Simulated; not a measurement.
# Timings for MgAlSiH5O: HF and r²SCAN

MgAlSiH5O has 9 atoms, and is taken here as neutral and with spin multiplicity 1. A run at the r²SCAN-D4/def2-SVP level (93 basis functions) needed 1.8 s, on 2 threads of an Arm Neoverse V2.

Neighbour distances include: Mg–Si 2.45 Å, Si–O 1.73 Å, Al–O 1.64 Å, Mg–O 2.53 Å. Single points, run with an electronic-structure code. Each run used 2 threads of an Arm Neoverse V2.

| Method | Basis | Energy (hartree) | Wall time | Notes |
| --- | --- | --- | --- | --- |
| r²SCAN-D4 | def2-SVP (93 functions) | −809.84433 | 1.8 s | no search from other starts |
| HF | STO-3G (37 functions) | −798.47110 | 0.12 s |  |

No ratio is drawn from the two times, since the runs differ in settings.

The r²SCAN-D4/def2-SVP run was launched with `dft run input.yaml --threads 2 --pin off --max-ram 4350MiB --events-out events.jsonl --progress --plain --runs-dir runs`.

Times are wall-clock times, each measured once on a host shared with other jobs, which makes it rough. The program was a development build of December 2026, and later builds may differ in speed. Unless noted, its times include a search for a lower state from other starts. Results belong to these settings; their convergence is not shown here.
